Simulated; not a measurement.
# Timings for CuBN2H: HF and r²SCAN

CuBN2H (SMILES [Cu][B]1[N]N1) has 5 atoms, and is taken here as neutral and with spin multiplicity 2. A run at the r²SCAN-D4/def2-SVP level (78 basis functions) finished in 4.8 s, on 1 thread of an Arm Neoverse V1. Every run below took under a minute.

Neighbour distances: Cu–B 1.94 Å, N–N 1.38 Å, B–N 1.41 to 1.43 Å, N–H 1.01 Å. Single points, computed with an electronic-structure code. Settings: unrestricted. Each one ran with 1 thread of an Arm Neoverse V1.
- r²SCAN-D4 (def2-SVP, 78 functions; no search from other starts): 4.8 s; energy −1774.95133 hartree
- HF (STO-3G, 34 functions): 14 s; energy −1752.85672 hartree

No ratio is drawn from the two times, since the runs differ in settings. ⟨S²⟩ of the unrestricted determinant reaches 2.38, against 0.75 for a pure spin state.

The r²SCAN-D4/def2-SVP run was launched with `dft run input.yaml --threads 1 --pin off --max-ram 2610MiB --events-out events.jsonl --progress --plain --runs-dir runs`.

Times are wall-clock times, each measured once on a shared host, where other jobs can slow it. The program was a development build of December 2026, and later builds may differ in speed. Unless noted, its times include a search for a lower state from other starts. The results hold for the settings shown, and need not be converged.
